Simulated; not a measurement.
# How long does CCSD(T) take for C2H2OZn?

C2H2OZn has 6 atoms, and is taken here as neutral and with spin multiplicity 1. A run at the CCSD(T)/def2-TZVPP level (185 basis functions) finished in 71 s, on 2 threads of an Arm Neoverse V2. Every run below took under five minutes.

Neighbour distances: C–O 1.16 Å, C–C 1.31 Å, C–H 1.08 Å. No bond of normal length joins C2H2O and Zn, which come within 3.65 Å. Single points, computed with an electronic-structure code. Each run used 2 threads of an Arm Neoverse V2.

| Method | Basis | Energy (hartree) | Correlation energy (hartree) | HOMO–LUMO gap (eV) | Dipole (D) | Wall time | Notes |
| --- | --- | --- | --- | --- | --- | --- | --- |
| LDA | def2-TZVPP (185 functions) | −1927.91210 | – | 3.46 | – | 1.1 s |  |
| BLYP-D4 | def2-TZVPP (185 functions) | −1932.13446 | – | 3.50 | – | 2.3 s |  |
| B97M-V | def2-TZVPP (185 functions) | −1931.68705 | – | 3.84 | – | 9.5 s |  |
| r²SCAN-D4 | def2-TZVPP (185 functions) | −1931.95887 | – | 3.95 | 1.49 | 5.5 s | also forces |
| HSE06-D4 | def2-TZVPP (185 functions) | −1931.62766 | – | 4.57 | – | 3.0 s |  |
| PBE0-D4 | def2-TZVPP (185 functions) | −1931.63697 | – | 5.37 | – | 2.8 s |  |
| r²SCANh-D4 | def2-TZVPP (185 functions) | −1931.93264 | – | 4.66 | – | 4.9 s |  |
| PBE-QIDH | def2-TZVPP (185 functions) | −1931.35253 | – | – | – | 5.5 s | 12 frozen orbitals |
| MP2 | def2-QZVPP (331 functions) | −1930.74602 | −1.10306 | – | – | 16 s | 12 frozen orbitals |
| RPA@PBE | def2-TZVPP (185 functions) | −1930.99113 | −1.46041 | – | – | 6.5 s | 12 frozen orbitals |
| CCSD(T) | def2-TZVPP (185 functions) | −1930.63345 | −1.03720 | – | – | 71 s | 12 frozen orbitals |

With matching settings and hardware, PBE-QIDH/def2-TZVPP took about 4.8 times as long as LDA/def2-TZVPP, RPA@PBE/def2-TZVPP about 5.7 times and CCSD(T)/def2-TZVPP about 62 times. No ratio to LDA/def2-TZVPP is drawn for r²SCAN-D4/def2-TZVPP or MP2/def2-QZVPP, since the runs differ in settings.

The CCSD(T)/def2-TZVPP run was launched with `dft run in.yaml --threads 2 --pin off --events-out ev --progress --plain --max-ram 4352MiB`.

Times are wall-clock times, each measured once on a shared host, where other jobs can slow it. The times of the program are those of a development build of December 2026. Unless noted, its times include a search for a lower state from other starts. Results belong to these settings; their convergence is not shown here.
